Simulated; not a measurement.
# The cost of calculations on CH5AlCl2O

CH5AlCl2O (SMILES [CH3][Al-]([OH2+])([Cl])[Cl]) has 10 atoms, and is taken here as neutral and with spin multiplicity 3, which need not be its ground state. A run at the PBE0/def2-TZVPD level (257 basis functions) finished in 64 s, on 2 threads of an Arm Neoverse V1. Every run below took under five minutes.

Neighbour distances include: Al–Cl 2.15 Å, Al–O 1.99 Å, Al–C 1.93 Å, O–H 0.97 Å. Single point, run with an electronic-structure code. Settings: def2-TZVPD (257 functions); unrestricted. PBE0 took 64 s on 2 threads of an Arm Neoverse V1. Result: energy −1278.65926 hartree.

Another geometry was used too. Neighbour distances include: Al–Cl 2.06 Å, Al–O 2.03 Å, Al–C 2.00 Å, O–H 0.96 Å. Single point, computed with an electronic-structure code. Settings: def2-SVP (107 functions); unrestricted; no search from other starts. r²SCAN-D4 took 5.7 s on 2 threads of an Arm Neoverse V1. Result: energy −1278.50952 hartree.

The PBE0/def2-TZVPD run was launched with `dft run input.yaml --threads 2 --pin off --max-ram 5220MiB --events-out events.jsonl --progress --plain --runs-dir runs`.

Each time is the wall time of a single run on a host shared with other jobs, which makes it rough. The program was a development build of December 2026, and later builds may differ in speed. Unless noted, its times include a search for a lower state from other starts. The results hold for the settings shown, and need not be converged.
